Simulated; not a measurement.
# How long does r²SCAN take for IrGa3?

The system is a crystal of composition IrGa3. A relaxation of cell and atoms at the r²SCAN level (4 atoms, 16×16×16 k mesh) finished in 13 min, on 1 thread of an Arm Neoverse V2.

Starting cell: 4 atoms, space group I4/mmm, edges of 5.097 Å, angles of 137.2°, 137.2° and 62.1°, 15.08 Å³ per atom. Relaxation of cell and atoms, run with an electronic-structure code. Settings: plane waves to 500 eV with PAW; a 16×16×16 k mesh; no spin polarisation. r²SCAN took 13 min on 1 thread of an Arm Neoverse V2. Result: relaxed volume 14.81 Å³/atom, no gap.

Starting cell: 4 atoms, space group I4/mmm, edges of 4.770 Å, angles of 130.3°, 130.3° and 72.9°, 15.42 Å³ per atom. Relaxation of cell and atoms, run with an electronic-structure code. Settings: plane waves to 420 eV with PAW; a 16×16×16 k mesh; no spin polarisation. PBE took 2.5 min on 1 thread of an Arm Neoverse V2. Result: relaxed volume 15.49 Å³/atom, no gap.

The r²SCAN run was launched with `dft run input.yaml --threads 1 --pin off --max-ram 2560MiB --backend cpu --events-out ev --progress --plain --runs-dir out`.

Each time is the wall time of a single run on a shared host, where other jobs can slow it. The times of the program are those of a development build of December 2026. The results hold for the settings shown, and need not be converged.
